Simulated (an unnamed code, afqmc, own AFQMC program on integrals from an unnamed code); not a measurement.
# CH6GeS: results and run times by method

CH6GeS (SMILES [CH3][GeH2][SH]) has 9 atoms, and is taken here as neutral and with spin multiplicity 1. A run at the CCSD(T)/def2-QZVPP level (396 basis functions) needed 18 s in the unnamed code, on one NVIDIA H100 GPU and 2 threads of an AMD EPYC 7R13 (Zen 3).

Neighbour distances include: Ge–S 2.23 Å, Ge–C 1.95 Å, Ge–H 1.54 Å, S–H 1.34 Å. Single points, computed with the unnamed code.

| Method | Basis | Energy (hartree) | Correlation energy (hartree) | HOMO–LUMO gap (eV) | Dipole (D) | Wall time | Hardware | Notes |
| --- | --- | --- | --- | --- | --- | --- | --- | --- |
| BLYP-D4 | def2-TZVPP (205 functions) | −2516.99700 | – | 5.15 | – | 1.7 s | 2 threads, AMD EPYC 7R13 (Zen 3) |  |
| revPBE-D4 | def2-TZVPP (205 functions) | −2516.73729 | – | 5.29 | – | 1.6 s | 2 threads, AMD EPYC 7R13 (Zen 3) |  |
| B97M-V | def2-TZVPP (205 functions) | −2516.48039 | – | 5.86 | – | 7.0 s | 2 threads, AMD EPYC 7R13 (Zen 3) |  |
| r²SCAN-D4 | def2-TZVPP (205 functions) | −2516.90455 | – | 5.83 | 1.41 | 4.0 s | 2 threads, AMD EPYC 7R13 (Zen 3) | also forces |
| HSE06-D4 | def2-TZVPP (205 functions) | −2516.50774 | – | 6.61 | – | 2.9 s | 2 threads, AMD EPYC 7R13 (Zen 3) |  |
| PBE0-D4 | def2-TZVPP (205 functions) | −2516.51803 | – | 7.38 | – | 2.8 s | 2 threads, AMD EPYC 7R13 (Zen 3) |  |
| r²SCANh-D4 | def2-TZVPP (205 functions) | −2516.89418 | – | 6.61 | – | 4.5 s | 2 threads, AMD EPYC 7R13 (Zen 3) |  |
| B2PLYP | def2-TZVPP (205 functions) | −2516.42673 | – | – | – | 4.6 s | 2 threads, AMD EPYC 7R13 (Zen 3) | 15 frozen orbitals |
| RPA@PBE | def2-TZVPP (205 functions) | −2515.31477 | −1.04781 | – | – | 3.7 s | 2 threads, AMD EPYC 7R13 (Zen 3) | 15 frozen orbitals |
| CCSD(T) | def2-TZVPP (205 functions) | −2515.00675 | −0.68947 | – | – | 5.5 s | 1 × NVIDIA H100 + 2 threads, AMD EPYC 7R13 (Zen 3) | 15 frozen orbitals |
| CCSD(T) | def2-QZVPP (396 functions) | −2515.33473 | −0.96210 | – | – | 18 s | 1 × NVIDIA H100 + 2 threads, AMD EPYC 7R13 (Zen 3) | 15 frozen orbitals |

With matching settings and hardware, PBE0-D4/def2-TZVPP took about 1.6 times as long as BLYP-D4/def2-TZVPP, B2PLYP/def2-TZVPP about 2.7 times and RPA@PBE/def2-TZVPP about 2.1 times. No ratio to BLYP-D4/def2-TZVPP is drawn for r²SCAN-D4/def2-TZVPP, CCSD(T)/def2-TZVPP or CCSD(T)/def2-QZVPP, since the runs differ in hardware or settings.

Another geometry was used too. Neighbour distances include: Ge–S 2.24 Å, Ge–C 1.95 Å, Ge–H 1.54 Å, S–H 1.35 Å. Single point, computed with afqmc (an in-house AFQMC program). Settings: def2-TZVP (152 functions); 20 correlated electrons; integrals made beforehand. AFQMC/CISD (phaseless, with the CISD trial state; statistical error 0.33 millihartree) result: energy −2514.85236 hartree.

Another geometry was used too. Neighbour distances: Ge–C 1.77 Å, Ge–H 1.53 Å, S–H 1.34 Å, C–H 1.08 Å. No bond of normal length joins CH4Ge and H2S, which come within 3.32 Å. The geometry need not be a minimum. Single points, run with the unnamed code. Each one ran with 4 threads of an Arm Neoverse V2.

| Method | Basis | Energy (hartree) | Correlation energy (hartree) | Wall time | Notes |
| --- | --- | --- | --- | --- | --- |
| PBE-D4 | def2-TZVPP (205 functions) | −2516.32386 | – | 1.1 s |  |
| MP2 | def2-QZVPP (396 functions) | −2515.18703 | −0.92060 | 11 s | 15 frozen orbitals |

No ratio is drawn from the two times, since the runs differ in settings.

The CCSD(T)/def2-QZVPP run was launched with `dft run in.yaml --threads 2 --pin off --events-out ev --progress --plain --max-ram 22528MiB --backend cuda --devices 0, --max-vram 18GiB`.

Each time is the wall time of a single run on a host shared with other jobs, which makes it rough. Other jobs may have used the GPU too. The unnamed code was a development build of December 2026, and later builds may differ in speed. Unless noted, its times include a search for a lower state from other starts. Results belong to these settings; their convergence is not shown here.
